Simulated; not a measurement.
# The cost of calculations on HfTi3O8

The system is a crystal of composition HfTi3O8. A run at the HSE06 level (12 atoms, 4×4×2 k mesh) finished in 82 s, on one NVIDIA H100 GPU and 2 threads of an AMD EPYC 7R13 (Zen 3). Every run below took under five minutes.

Cell: 12 atoms, space group Cm, edges of 5.614, 5.614 and 7.649 Å, angles of 109.7°, 109.7° and 40°, 12.06 Å³ per atom. Single points with forces, stress and bands on a path, computed with an electronic-structure code. Settings: no spin polarisation. Each run used one NVIDIA H100 GPU and 2 threads of an AMD EPYC 7R13 (Zen 3).
- PBE (plane waves to 420 eV with PAW; 8×8×4 mesh): 28 s; gap 2.32 eV, pressure 4.6 GPa, largest force 0.113 eV/Å
- r²SCAN (plane waves to 500 eV with PAW; 8×8×4 mesh; also fields on a grid): 48 s; gap 2.69 eV, pressure 0.0 GPa, largest force 0.001 eV/Å
- HSE06 (plane waves to 420 eV with PAW; 4×4×2 mesh; also fields on a grid): 82 s; gap 3.82 eV, pressure −1.8 GPa, largest force 0.263 eV/Å
- PBE0 (plane waves to 420 eV with PAW; 4×4×2 mesh): 1.9 min; gap 4.57 eV, pressure −1.8 GPa, largest force 0.273 eV/Å

No ratio to PBE is drawn for r²SCAN, HSE06 or PBE0, since the runs differ in settings.

Starting cell: 12 atoms, space group Cm, edges of 5.668, 5.668 and 7.706 Å, angles of 109.7°, 109.7° and 39.9°, 12.36 Å³ per atom. Relaxation of cell and atoms, run with an electronic-structure code. Settings: plane waves to 500 eV with PAW; a 6×6×4 k mesh; no spin polarisation. r²SCAN took 83 s on one NVIDIA H100 GPU and 2 threads of an AMD EPYC 7R13 (Zen 3). Result: relaxed volume 12.06 Å³/atom, gap 2.69 eV.

Times are wall-clock times, each measured once on a host shared with other jobs, which makes it rough. Other jobs may have used the GPU too. The times of the program are those of a development build of December 2026. Gaps are read on the k mesh, which can miss the band edges. Results belong to these settings; their convergence is not shown here.
